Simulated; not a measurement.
# C4HClF2O at 3 levels of theory: results, times and hardware

C4HClF2O (SMILES O=CC#CC(F)(F)Cl) has 9 atoms, and is taken here as neutral and with spin multiplicity 1. A run at the CCSD(T)/def2-SVP level (121 basis functions) finished in 55 s, on 2 threads of an Arm Neoverse N1. Every run below took under a minute.

Neighbour distances include: C–Cl 1.80 Å, C–F 1.34 Å, C–O 1.21 Å, C–C 1.21 to 1.47 Å. Single points, run with an electronic-structure code. Each run used 2 threads of an Arm Neoverse N1.

| Method | Basis | Energy (hartree) | Correlation energy (hartree) | Wall time | Notes |
| --- | --- | --- | --- | --- | --- |
| MP2 | def2-TZVPP (273 functions) | −886.89709 | −1.51536 | 21 s | 12 frozen orbitals |
| CCSD(T) | def2-SVP (121 functions) | −885.95992 | −1.25226 | 55 s | 12 frozen orbitals |

No cost ratio is given, since the runs differ in settings.

Another geometry was used too. Neighbour distances include: C–Cl 1.80 Å, C–F 1.34 Å, C–O 1.20 Å, C–C 1.20 to 1.45 Å. Single point, computed with an electronic-structure code. Settings: def2-SVP (121 functions); no search from other starts. r²SCAN-D4 took 4.2 s on 2 threads of an Arm Neoverse N1. Result: energy −887.32817 hartree.

The CCSD(T)/def2-SVP run was launched with `dft run input.yaml --threads 2 --pin off --max-ram 4350MiB --events-out events.jsonl --progress --plain --runs-dir runs`.

Times are wall-clock times, each measured once on a shared host, where other jobs can slow it. The times of the program are those of a development build of December 2026. Unless noted, its times include a search for a lower state from other starts. Results belong to these settings; their convergence is not shown here.
